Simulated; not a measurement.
# How long does G₀W₀@PBE take for BeZnTe2?

The system is a crystal of composition BeZnTe2. A run at the G₀W₀@PBE level (4 atoms, 4×4×4 k mesh) needed 13 min, on 2 threads of an Arm Neoverse V2.

Cell: 4 atoms, space group R3m, edges of 7.227 Å, angles of 33.5°, 25.61 Å³ per atom. Single points, run with an electronic-structure code. Settings: no spin polarisation.
- PBE (plane waves to 420 eV with PAW; 8×8×8 mesh; also forces, stress and bands on a path): 8.7 s on 2 threads of an Arm Neoverse V2; gap 1.82 eV, pressure 0.9 GPa, largest force 0.144 eV/Å
- r²SCAN (plane waves to 500 eV with PAW; 6×6×6 mesh; also forces and stress): 10 s on 2 threads of an Arm Neoverse V2; gap 2.20 eV, pressure 0.0 GPa, largest force 0.002 eV/Å
- HSE06 (plane waves to 420 eV with PAW; 4×4×4 mesh; also forces, stress and bands on a path): 99 s on 4 threads of an Intel Xeon Platinum 8259CL (Cascade Lake); gap 2.62 eV, pressure 0.3 GPa, largest force 0.164 eV/Å
- G₀W₀@PBE (plane waves to 420 eV with PAW; 4×4×4 mesh; 385 empty bands; screening to 140 eV; contour deformation): 13 min on 2 threads of an Arm Neoverse V2; gap 2.67 eV

No ratio to PBE is drawn for r²SCAN, HSE06 or G₀W₀@PBE, since the runs differ in hardware or settings. The 2.67 eV of G₀W₀@PBE is a quasiparticle gap; its starting point has 1.81 eV.

The G₀W₀@PBE run was launched with `dft run input.yaml --threads 2 --pin off --max-ram 3686MiB --backend cpu --events-out ev --progress --plain --runs-dir out`.

Times are wall-clock times, each measured once on a host shared with other jobs, which makes it rough. The program was a development build of December 2026, and later builds may differ in speed. Gaps are read on the k mesh, which can miss the band edges. The results hold for the settings shown, and need not be converged.
